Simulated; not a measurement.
How long does r²SCAN take for C12H9NO2Te?

C12H9NO2Te (SMILES Cc1occ2c1OC1[Te]c3ccncc3C21) has 25 atoms, and is taken here as neutral and with spin multiplicity 1. A run at the r²SCAN-D4/def2-SVP level (281 basis functions) needed 6.3 s, on 8 threads of an Intel Xeon Platinum 8259CL (Cascade Lake). Every run below took under ten seconds.

Neighbour distances include: C–Te 2.11 to 2.21 Å, C–O 1.35 to 1.42 Å, C–N 1.32 Å, C–C 1.35 to 1.55 Å. Single points, run with an electronic-structure code. Hardware for each run: 8 threads of an Intel Xeon Platinum 8259CL (Cascade Lake).

Method     Basis                     Energy (hartree)  HOMO–LUMO gap (eV)  Wall time  Notes
r²SCAN-D4  def2-SVP (281 functions)  −935.11251        3.28                6.3 s      no search from other starts; core potential
HF         STO-3G (111 functions)    −7202.66249       –                   2.0 s

No ratio is drawn from the two times, since the runs differ in settings.

The r²SCAN-D4/def2-SVP run was launched with:
    dft run input.yaml --threads 8 --pin off --max-ram 13920MiB --events-out events.jsonl --progress --plain --runs-dir runs

Each time is the wall time of a single run on a shared host, where other jobs can slow it. The times of the program are those of a development build of December 2026. Unless noted, its times include a search for a lower state from other starts. Results belong to these settings; their convergence is not shown here.
